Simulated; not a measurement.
# The cost of calculations on CHNaSiTe

CHNaSiTe has 5 atoms, and is taken here as neutral and with spin multiplicity 1. A run at the r²SCAN-D4/def2-SVP level (78 basis functions) needed 3.6 s, on 1 thread of an Arm Neoverse V1. Every run below took under ten seconds.

Neighbour distances include: Si–Te 2.57 Å, Na–Te 3.60 Å, C–Te 2.04 Å, Na–Si 2.73 Å. Single points, run with an electronic-structure code. Each run used 1 thread of an Arm Neoverse V1.
- r²SCAN-D4 (def2-SVP, 78 functions; no search from other starts; core potential): 3.6 s; energy −758.25413 hartree
- HF (STO-3G, 51 functions): 1.1 s; energy −7030.43349 hartree

No ratio is drawn from the two times, since the runs differ in settings.

The r²SCAN-D4/def2-SVP run was launched with `dft run input.yaml --threads 1 --pin off --max-ram 2610MiB --events-out events.jsonl --progress --plain --runs-dir runs`.

Times are wall-clock times, each measured once on a host shared with other jobs, which makes it rough. The times of the program are those of a development build of December 2026. Unless noted, its times include a search for a lower state from other starts. The results hold for the settings shown, and need not be converged.
